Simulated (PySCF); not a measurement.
# C2H9AlN2 at 4 levels of theory: results, times and hardware

C2H9AlN2 (SMILES C[CH2][Al]([NH2])[NH2]) has 14 atoms, and is taken here as neutral and with spin multiplicity 1. A run at the PBE0/def2-SVP level (119 basis functions) finished in 2.6 min in PySCF, on 1 thread of an Intel Xeon at 2.5 GHz (Skylake/Cascade Lake). Every run below took under five minutes.

Neighbour distances include: Al–N 1.77 Å, Al–C 1.96 Å, C–C 1.53 Å, N–H 1.01 Å. Single points with forces, computed with PySCF 2.14.0. Hardware for each run: 1 thread of an Intel Xeon at 2.5 GHz (Skylake/Cascade Lake).

| Method | Basis | Energy (hartree) | HOMO–LUMO gap (eV) | Dipole (D) | Wall time | Notes |
| --- | --- | --- | --- | --- | --- | --- |
| PBE | 3-21G (67 functions) | −430.86017 | 5.02 | 1.08 | 62 s |  |
| HF | def2-SVP (119 functions) | −431.65558 | 13.53 | 0.76 | 40 s |  |
| B3LYP | 6-31G* (97 functions) | −433.63810 | 6.66 | 0.77 | 1.7 min | Cartesian functions |
| PBE0 | def2-SVP (119 functions) | −433.07988 | 7.21 | 0.82 | 2.6 min |  |

No ratio to PBE/3-21G is drawn for B3LYP/6-31G* or PBE0/def2-SVP, since the runs differ in settings.

The PBE0/def2-SVP run was launched with `OMP_NUM_THREADS=1 python run.py`.

Times are wall-clock times, each measured once on a shared host, where other jobs can slow it. Results belong to these settings; their convergence is not shown here.
